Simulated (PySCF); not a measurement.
# How long does ωB97X take for C4H4N?

C4H4N (SMILES N#C[C]1CC1) has 9 atoms, and is taken here as neutral and with spin multiplicity 2. A run at the ωB97X-D3(BJ)/def2-TZVP level (179 basis functions) finished in 14 s in PySCF, on 1 thread of an Arm Neoverse V2.

Neighbour distances: C–N 1.19 Å, C–C 1.37 to 1.53 Å, C–H 1.11 Å. Single points, run with PySCF 2.14.0 (with in-house routines). Settings: unrestricted; density fitting. Hardware for each run: 1 thread of an Arm Neoverse V2.

| Method | Basis | Energy (hartree) | Dipole (D) | Wall time |
| --- | --- | --- | --- | --- |
| BP86 | def2-TZVP (179 functions) | −209.54794 | 4.41 | 12 s |
| TPSSh-D3(BJ) | pcseg-1 (90 functions) | −209.45236 | 4.34 | 9.2 s |
| ωB97X-D3(BJ) | def2-TZVP (179 functions) | −209.62955 | 4.46 | 14 s |

With matching settings and hardware, ωB97X-D3(BJ)/def2-TZVP took about 1.1 times as long as BP86/def2-TZVP. No ratio to BP86/def2-TZVP is drawn for TPSSh-D3(BJ)/pcseg-1, since the runs differ in settings.

Each time is the wall time of a single run on a shared host, where other jobs can slow it. Results belong to these settings; their convergence is not shown here.
